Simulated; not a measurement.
# What PBE and B3LYP cost for In7As6H20

In7As6H20 has 33 atoms, and is taken here as neutral and with spin multiplicity 2. A run at the B3LYP-D4/def2-SVP level (474 basis functions) finished in 19 s, on one NVIDIA H100 GPU and 2 threads of an AMD EPYC 7R13 (Zen 3), building on an earlier run. Every run below took under a minute.

Neighbour distances: In–As 2.63 to 2.77 Å, In–H 1.75 to 1.77 Å, As–H 1.53 to 1.54 Å. Single points, run with an electronic-structure code. Settings: def2-SVP (474 functions); unrestricted; no search from other starts; density fitting; core potential. Hardware for each run: one NVIDIA H100 GPU and 2 threads of an AMD EPYC 7R13 (Zen 3).

| Method | Energy (hartree) | Wall time | Notes |
| --- | --- | --- | --- |
| PBE-D4 | −14754.65405 | 9.6 s | started from an earlier run |
| B3LYP-D4 | −14757.45328 | 19 s | started from an earlier run |
| PBE0-D4 | −14755.06474 | 32 s |  |

No ratio to PBE-D4 is drawn for B3LYP-D4 or PBE0-D4, because of different settings or a start from an earlier run.

The B3LYP-D4 run was launched with `dft run in.yaml --threads 2 --pin off --events-out ev --progress --plain --max-ram 22528MiB --backend cuda --devices 0, --max-vram 18GiB`.

Times are wall-clock times, each measured once on a host shared with other jobs, which makes it rough. Other jobs may have used the GPU too. The program was a development build of December 2026, and later builds may differ in speed. Results belong to these settings; their convergence is not shown here.
